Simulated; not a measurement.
# Timings for C4H6BrClF2: r²SCAN, CCSD(T) and more

C4H6BrClF2 (SMILES CC(Cl)CC(F)(F)Br) has 14 atoms, and is taken here as neutral and with spin multiplicity 1. A run at the CCSD(T)/def2-SVP level (164 basis functions) needed 1.7 min, on 4 threads of an Arm Neoverse V1.

Neighbour distances include: C–Br 1.99 Å, C–Cl 1.83 Å, C–F 1.34 to 1.35 Å, C–C 1.52 to 1.53 Å. Single points, computed with an electronic-structure code. Hardware for each run: 4 threads of an Arm Neoverse V1.
- MP2 (def2-TZVPP, 360 functions; 20 frozen orbitals): 17 s; energy −3387.56303 hartree, correlation energy −1.64478 hartree
- CCSD(T) (def2-SVP, 164 functions; 20 frozen orbitals): 1.7 min; energy −3386.40742 hartree, correlation energy −1.38641 hartree

No cost ratio is given, since the runs differ in settings.

Another geometry was used too. Neighbour distances include: C–Br 1.97 Å, C–Cl 1.80 Å, C–F 1.34 Å, C–C 1.52 to 1.53 Å. Single point, run with an electronic-structure code. Settings: def2-SVP (164 functions); no search from other starts. r²SCAN-D4 took 2.6 s on 4 threads of an Arm Neoverse V1. Result: energy −3389.15487 hartree.

The CCSD(T)/def2-SVP run was launched with `dft run input.yaml --threads 4 --pin off --max-ram 7830MiB --events-out events.jsonl --progress --plain --runs-dir runs`.

Times are wall-clock times, each measured once on a shared host, where other jobs can slow it. The program was a development build of December 2026, and later builds may differ in speed. Unless noted, its times include a search for a lower state from other starts. The results hold for the settings shown, and need not be converged.
